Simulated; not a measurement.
CH6BNaSe: results and run times by method

CH6BNaSe has 10 atoms, and is taken here as neutral and with spin multiplicity 1. A run at the r²SCAN-D4/def2-SVP level (105 basis functions) needed 2.0 s, on 2 threads of an Arm Neoverse V2. Every run below took under ten seconds.

Neighbour distances include: C–Se 1.98 Å, B–Se 2.17 Å, Na–C 2.62 Å, Na–B 2.55 Å. Single points, run with an electronic-structure code. Each run used 2 threads of an Arm Neoverse V2.

Method     Basis                     Energy (hartree)  Wall time  Notes
r²SCAN-D4  def2-SVP (105 functions)  −2629.84931       2.0 s      no search from other starts
HF         STO-3G (43 functions)     −2598.54390       0.18 s

No cost ratio is given, since the runs differ in settings.

The r²SCAN-D4/def2-SVP run was launched with:
    dft run input.yaml --threads 2 --pin off --max-ram 4350MiB --events-out events.jsonl --progress --plain --runs-dir runs

Times are wall-clock times, each measured once on a host shared with other jobs, which makes it rough. The times of the program are those of a development build of December 2026. Unless noted, its times include a search for a lower state from other starts. The results hold for the settings shown, and need not be converged.
